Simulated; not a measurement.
# Cd4S5 at 6 levels of theory: results, times and hardware

Cd4S5 has 9 atoms, and is taken here as neutral and with spin multiplicity 1. A run at the RPA@PBE/def2-SVP level (214 basis functions) finished in 24 s, on 4 threads of an Intel Xeon at 2.5 GHz, building on an earlier run. Every run below took under five minutes.

Neighbour distances: Cd–Cd 3.12 to 3.36 Å, Cd–S 2.49 to 2.62 Å, S–S 2.13 Å. Single points, computed with an electronic-structure code. Settings: no search from other starts; core potential; started from an earlier run. Hardware for each run: 4 threads of an Intel Xeon at 2.5 GHz.
- PBE-D4 (def2-SVP, 214 functions): 8.5 s; energy −2660.69893 hartree, HOMO–LUMO gap 1.25 eV
- r²SCAN-D4 (def2-TZVP, 345 functions): 34 s; energy −2662.46303 hartree, HOMO–LUMO gap 1.64 eV
- PBE0-D4 (def2-SVP, 214 functions): 17 s; energy −2660.82003 hartree, HOMO–LUMO gap 2.92 eV
- B2PLYP (def2-TZVP, 345 functions; 25 frozen orbitals): 62 s; energy −2661.12116 hartree
- MP2 (def2-SVP, 214 functions; 25 frozen orbitals): 18 s; energy −2656.70623 hartree, correlation energy −2.12135 hartree
- RPA@PBE (def2-SVP, 214 functions; 25 frozen orbitals): 24 s; energy −2657.43657 hartree, correlation energy −3.01724 hartree

No ratio to PBE-D4/def2-SVP is drawn for the higher levels, because of different settings or a start from an earlier run.

The RPA@PBE/def2-SVP run was launched with `dft run in.yaml --threads 4 --pin off --events-out ev --progress --plain --max-ram 4787MiB`.

Times are wall-clock times, each measured once on a shared host, where other jobs can slow it. The times of the program are those of a development build of December 2026. Results belong to these settings; their convergence is not shown here.
